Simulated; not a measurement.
# The cost of calculations on Zn15O16

The system is a supercell of composition Zn15O16 with a charge of −1 per cell. A run at the HSE06 level (31 atoms, 1×1×1 shifted k mesh) needed 45 s, on one NVIDIA H100 GPU and 2 threads of an AMD EPYC 7R13 (Zen 3), building on an earlier run. Every run below took under a minute.

Cell: 31 atoms, edges of 6.560, 6.560 and 10.588 Å, angles of 90°, 90° and 120°, 12.73 Å³ per atom. Single points with forces, run with an electronic-structure code. Settings: a 1×1×1 shifted k mesh; spin-polarised; total moment held. Each one ran with one NVIDIA H100 GPU and 2 threads of an AMD EPYC 7R13 (Zen 3).
- PBE (plane waves to 550 eV with PAW (an earlier set)): 4.5 s; gap 0.10 eV, largest force 0.007 eV/Å, net moment 1.00 μB
- r²SCAN (plane waves to 500 eV with PAW (an earlier set)): 7.7 s; gap 0.24 eV, largest force 0.253 eV/Å, net moment 1.00 μB
- HSE06 (plane waves to 420 eV with PAW (an earlier set); started from an earlier run; also populations, field gradients and analysis of states): 45 s; gap 1.16 eV, largest force 0.556 eV/Å, net moment 1.00 μB

No ratio to PBE is drawn for r²SCAN or HSE06, since the runs differ in settings. At one k point in this cell, the results of HSE06 may be off.

Times are wall-clock times, each measured once on a shared host, where other jobs can slow it. Other jobs may have used the GPU too. The program was a development build of December 2026, and later builds may differ in speed. With spin, its times can include a search for a lower state. Gaps lie between the cell's highest filled and lowest empty level on the k mesh. The 1×1×1 mesh is coarse, and a denser one would cost more. Results belong to these settings; their convergence is not shown here.
